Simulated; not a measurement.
# How long does B3LYP take for GeH2OClF3?

GeH2OClF3 has 8 atoms, and is taken here as neutral and with spin multiplicity 1. A geometry optimisation at the B3LYP/def2-SVP level (116 basis functions) needed 17 s, on 4 threads of an Arm Neoverse V2. Every run below took under a minute.

Neighbour distances at the start: Ge–F 1.70 to 1.72 Å, Ge–O 1.74 Å, Cl–H 1.33 Å, O–H 0.97 Å. No bond of normal length joins GeHOF3 and HCl, which come within 2.12 Å. Geometry optimisation, run with an electronic-structure code. Settings: def2-SVP (116 functions). B3LYP took 17 s on 4 threads of an Arm Neoverse V2. Result: energy −2912.64568 hartree, dipole 3.25 D.

Neighbour distances at the start: Ge–F 1.68 to 1.69 Å, Ge–O 1.74 Å, Cl–H 1.32 Å, O–H 0.95 Å. No bond of normal length joins GeHOF3 and HCl, which come within 2.21 Å. Geometry optimisation, run with an electronic-structure code. Settings: def2-SVP (116 functions). HF took 17 s on 2 threads of an Intel Xeon 6975P-C (Granite Rapids). Result: energy −2908.64270 hartree, dipole 3.63 D.

The B3LYP run was launched with `dft run input.yaml --threads 4 --pin off --max-ram 5120MiB --backend cpu --events-out ev --progress --plain --runs-dir out`.

Each time is the wall time of a single run on a host shared with other jobs, which makes it rough. The program was a development build of December 2026, and later builds may differ in speed. Unless noted, its times include a search for a lower state from other starts. Results belong to these settings; their convergence is not shown here.
